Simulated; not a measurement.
How long does PBE0 take for SiH4SO3?

SiH4SO3 (SMILES O[Si](O)(O)S) has 9 atoms, and is taken here as neutral and with spin multiplicity 3, which need not be its ground state. A run at the PBE0/def2-TZVPD level (245 basis functions) needed 32 s, on 2 threads of an Intel Xeon at 2.7 GHz. Every run below took under a minute.

Neighbour distances: Si–S 2.13 Å, Si–O 1.65 Å, S–H 1.35 Å, O–H 0.96 Å. Single point, computed with an electronic-structure code. Settings: def2-TZVPD (245 functions); unrestricted. PBE0 took 32 s on 2 threads of an Intel Xeon at 2.7 GHz. Result: energy −915.38314 hartree.

Another geometry was used too. Neighbour distances: Si–S 2.14 Å, Si–O 1.62 Å, S–H 1.32 Å, O–H 0.95 Å. Single point, computed with an electronic-structure code. Settings: def2-SVP (98 functions); unrestricted; no search from other starts. r²SCAN-D4 took 2.5 s on 2 threads of an Intel Xeon at 2.7 GHz. Result: energy −915.15510 hartree.

The PBE0/def2-TZVPD run was launched with:
    dft run input.yaml --threads 2 --pin off --max-ram 4350MiB --events-out events.jsonl --progress --plain --runs-dir runs

Each time is the wall time of a single run on a host shared with other jobs, which makes it rough. The times of the program are those of a development build of December 2026. Unless noted, its times include a search for a lower state from other starts. The results hold for the settings shown, and need not be converged.
